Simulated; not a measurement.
Timings for AlSiH3F: PBE, CCSD(T) and more

AlSiH3F has 6 atoms, and is taken here with a charge of −1 and with spin multiplicity 1. A run at the CCSD(T)/def2-TZVPPD level (187 basis functions) took 30 s, on 2 threads of an Arm Neoverse V1.

Neighbour distances: Al–Si 2.24 Å, Si–H 1.64 Å, Al–H 1.63 to 1.89 Å, F–H 0.97 Å. No bond of normal length joins HF and AlSiH2, which come within 2.44 Å. Single points, computed with an electronic-structure code. Settings: def2-TZVPPD (187 functions). Each one ran with 2 threads of an Arm Neoverse V1.

Method     Energy (hartree)  Correlation energy (hartree)  HOMO–LUMO gap (eV)  Wall time  Notes
PBE-D4     −633.25059        –                             –                   1.9 s
r²SCAN-D4  −633.52387        –                             –                   4.1 s
B3LYP-D4   −633.67419        –                             –                   3.2 s
PBE0-D4    −633.29099        –                             3.33                2.9 s
ωB97M-V    −633.54301        –                             –                   10 s
CCSD(T)    −632.58640        −0.55147                      –                   30 s       11 frozen orbitals

With matching settings and hardware, r²SCAN-D4 took about 2.1 times as long as PBE-D4, ωB97M-V about 5.1 times and CCSD(T) about 15 times.

The CCSD(T) run was launched with:
    dft run in.yaml --threads 2 --pin off --events-out ev --progress --plain --max-ram 4352MiB

Times are wall-clock times, each measured once on a shared host, where other jobs can slow it. The program was a development build of December 2026, and later builds may differ in speed. Unless noted, its times include a search for a lower state from other starts. The results hold for the settings shown, and need not be converged.
